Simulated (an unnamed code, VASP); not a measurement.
# AlSnI5 at 2 levels of theory: results, times and hardware

The system is a crystal of composition AlSnI5. A relaxation of cell and atoms at the r²SCAN+rVV10 level (7 atoms, 4×4×4 k mesh) needed 78 s in the unnamed code, on 4 threads of an Arm Neoverse V1.

Starting cell: 7 atoms, space group P4/mmm, edges of 5.296, 5.296 and 7.987 Å, angles of 90°, 32.00 Å³ per atom. Relaxation of cell and atoms, computed with the unnamed code. Settings: plane waves to 500 eV with PAW; a 4×4×4 k mesh; no spin polarisation. r²SCAN+rVV10 took 78 s on 4 threads of an Arm Neoverse V1. Result: relaxed volume 33.19 Å³/atom, no gap.

The cell is the same as at the start above. Single point with forces and stress, computed with VASP 6.6.1. Settings: plane waves to 500 eV with PAW (Al, I, Sn_d); a 4×4×2 k mesh; no spin polarisation; PBEsol. Result: no gap, pressure 0.0 GPa.

The r²SCAN+rVV10 run was launched with `dft run input.yaml --threads 4 --pin off --max-ram 4608MiB --backend cpu --events-out ev --progress --plain --runs-dir out`.

Times are wall-clock times, each measured once on a shared host, where other jobs can slow it. The unnamed code was a development build of December 2026, and later builds may differ in speed. The results hold for the settings shown, and need not be converged.
